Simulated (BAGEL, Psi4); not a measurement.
The cost of calculations on SiHO2Cl2

SiHO2Cl2 has 6 atoms, and is taken here with a charge of +1 and with spin multiplicity 1. A run at the ωB97X-D/def2-SVPD level (132 basis functions) took 16 s in Psi4, on 1 thread of an Intel Xeon Platinum 8375C (Ice Lake). Every run below took under a minute.

Neighbour distances: Si–Cl 2.04 to 2.05 Å, Si–O 1.64 to 1.67 Å, O–H 0.96 Å. Single point, run with Psi4 1.11. Settings: def2-SVPD (132 functions); density fitting. ωB97X-D took 16 s on 1 thread of an Intel Xeon Platinum 8375C (Ice Lake). Result: energy −1360.03247 hartree, HOMO–LUMO gap 4.57 eV.

Another geometry was used too. Neighbour distances: Si–Cl 2.01 to 2.03 Å, Si–O 1.62 to 1.65 Å, O–H 0.96 Å. Single point, computed with BAGEL 1.2.2. Settings: 6-31G* (84 functions); density fitting with svp-jkfit. HF took 5.1 s on 1 thread of an Arm Neoverse V2. Result: energy −1357.79580 hartree, HOMO–LUMO gap 6.96 eV.

The ωB97X-D/def2-SVPD run was launched with:
    psi4 -n 1 input.in input.out

Each time is the wall time of a single run on a host shared with other jobs, which makes it rough. The results hold for the settings shown, and need not be converged.
